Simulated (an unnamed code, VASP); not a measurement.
How long does r²SCAN take for ZnBF5?

The system is a crystal of composition ZnBF5. A relaxation of cell and atoms at the r²SCAN+rVV10 level (7 atoms, 8×8×4 k mesh) took 20 s in the unnamed code, on 4 threads of an Arm Neoverse V1.

Starting cell: 7 atoms, space group P4/mmm, edges of 3.109, 3.109 and 5.928 Å, angles of 90°, 8.19 Å³ per atom. Relaxation of cell and atoms, computed with the unnamed code. Settings: plane waves to 500 eV with PAW; an 8×8×4 k mesh; no spin polarisation. r²SCAN+rVV10 took 20 s on 4 threads of an Arm Neoverse V1. Result: relaxed volume 8.09 Å³/atom, gap 1.85 eV.

The cell is the same as at the start above. Single point with forces and stress, computed with VASP 6.6.1. Settings: plane waves to 520 eV with PAW (B, F, Zn); a 6×6×4 k mesh; no spin polarisation; PBEsol. Result: gap 0.92 eV, pressure −0.2 GPa.

The r²SCAN+rVV10 run was launched with:
    dft run input.yaml --threads 4 --pin off --max-ram 4608MiB --backend cpu --events-out ev --progress --plain --runs-dir out

Times are wall-clock times, each measured once on a host shared with other jobs, which makes it rough. The times of the unnamed code are those of a development build of December 2026. Gaps are read on the k mesh, which can miss the band edges. Results belong to these settings; their convergence is not shown here.
